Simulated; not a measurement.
# What PBE and r²SCAN cost for Nb3Sb

The system is a crystal of composition Nb3Sb. A relaxation of cell and atoms at the r²SCAN level (4 atoms, 4×4×4 k mesh) needed 17 s, on 1 thread of a virtual AMD Turin (Zen 5). Every run below took under a minute.

Starting cell: 4 atoms, space group Pm-3m, edges of 4.160 Å, angles of 90°, 18.00 Å³ per atom. Relaxations of cell and atoms, run with an electronic-structure code. Settings: a 4×4×4 k mesh; no spin polarisation.

| Method | Basis | Relaxed volume (Å³/atom) | Gap (eV) | Wall time | Hardware |
| --- | --- | --- | --- | --- | --- |
| PBE | PAW, 420 eV | 18.76 | none | 7.4 s | 1 thread, Arm Neoverse V2 |
| r²SCAN | PAW, 500 eV | 18.64 | 0.18 | 17 s | 1 thread, virtual AMD Turin (Zen 5) |

No ratio is drawn from the two times, since the runs differ in hardware and settings.

The r²SCAN run was launched with `dft run input.yaml --threads 1 --pin off --max-ram 3072MiB --backend cpu --events-out ev --progress --plain --runs-dir out`.

Times are wall-clock times, each measured once on a host shared with other jobs, which makes it rough. The program was a development build of December 2026, and later builds may differ in speed. Gaps are read on the k mesh, which can miss the band edges. The results hold for the settings shown, and need not be converged.
